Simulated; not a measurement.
The cost of calculations on CH9NSi3

CH9NSi3 (SMILES [SiH3][SiH]1NC[SiH2]1) has 14 atoms, and is taken here as neutral and with spin multiplicity 1. A run at the CCSD(T)/def2-TZVPP level (314 basis functions) needed 16 min, on 4 threads of an Arm Neoverse V1.

Neighbour distances include: Si–Si 2.33 to 2.35 Å, Si–N 1.73 Å, Si–C 1.92 Å, C–N 1.47 Å. Single points, run with an electronic-structure code. Hardware for each run: 4 threads of an Arm Neoverse V1.

Method     Basis                       Energy (hartree)  Correlation energy (hartree)  HOMO–LUMO gap (eV)  Dipole (D)  Wall time  Notes
PBE-D4     def2-TZVPP (314 functions)  −966.23508        –                             3.94                1.31        3.9 s      also forces
r²SCAN-D4  def2-TZVPP (314 functions)  −966.66739        –                             4.42                1.27        7.5 s      also forces
B3LYP-D4   def2-TZVPP (314 functions)  −966.89266        –                             5.62                1.17        8.5 s      also forces
PBE0-D4    def2-TZVPP (314 functions)  −966.33393        –                             5.99                –           5.5 s
ωB97X-V    def2-TZVPP (314 functions)  −966.63972        –                             10.28               –           13 s
B2PLYP     def2-TZVPP (314 functions)  −966.34953        –                             –                   –           9.0 s      17 frozen orbitals
MP2        def2-QZVPP (594 functions)  −965.24231        −0.80256                      –                   –           38 s       17 frozen orbitals
CCSD(T)    def2-TZVPP (314 functions)  −965.26094        −0.85250                      –                   –           16 min     17 frozen orbitals

On like hardware and at like settings, r²SCAN-D4/def2-TZVPP took about 1.9 times as long as PBE-D4/def2-TZVPP, and B3LYP-D4/def2-TZVPP about 2.2 times. No ratio to PBE-D4/def2-TZVPP is drawn for the other higher levels, since the runs differ in settings.

The CCSD(T)/def2-TZVPP run was launched with:
    dft run in.yaml --threads 4 --pin off --events-out ev --progress --plain --max-ram 10444MiB

Times are wall-clock times, each measured once on a shared host, where other jobs can slow it. The times of the program are those of a development build of December 2026. Unless noted, its times include a search for a lower state from other starts. Results belong to these settings; their convergence is not shown here.
